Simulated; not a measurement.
# The cost of calculations on B2Si2H8

B2Si2H8 (SMILES B[SiH2][SiH+][BH3-]) has 12 atoms, and is taken here as neutral and with spin multiplicity 1. A run at the r²SCAN-D4/def2-SVP level (104 basis functions) took 0.90 s, on 2 threads of an Intel Xeon 6975P-C (Granite Rapids). Every run below took under ten seconds.

Neighbour distances: Si–Si 2.35 Å, B–Si 1.94 to 1.96 Å, Si–H 1.48 to 1.50 Å, B–H 1.17 to 1.20 Å. Single points, computed with an electronic-structure code. Each one ran with 2 threads of an Intel Xeon 6975P-C (Granite Rapids).

| Method | Basis | Energy (hartree) | HOMO–LUMO gap (eV) | Wall time | Notes |
| --- | --- | --- | --- | --- | --- |
| r²SCAN-D4 | def2-SVP (104 functions) | −633.05609 | 2.68 | 0.90 s | no search from other starts |
| HF | STO-3G (36 functions) | −624.51943 | – | 0.12 s |  |

No cost ratio is given, since the runs differ in settings.

The r²SCAN-D4/def2-SVP run was launched with `dft run input.yaml --threads 2 --pin off --max-ram 4350MiB --events-out events.jsonl --progress --plain --runs-dir runs`.

Each time is the wall time of a single run on a host shared with other jobs, which makes it rough. The program was a development build of December 2026, and later builds may differ in speed. Unless noted, its times include a search for a lower state from other starts. Results belong to these settings; their convergence is not shown here.
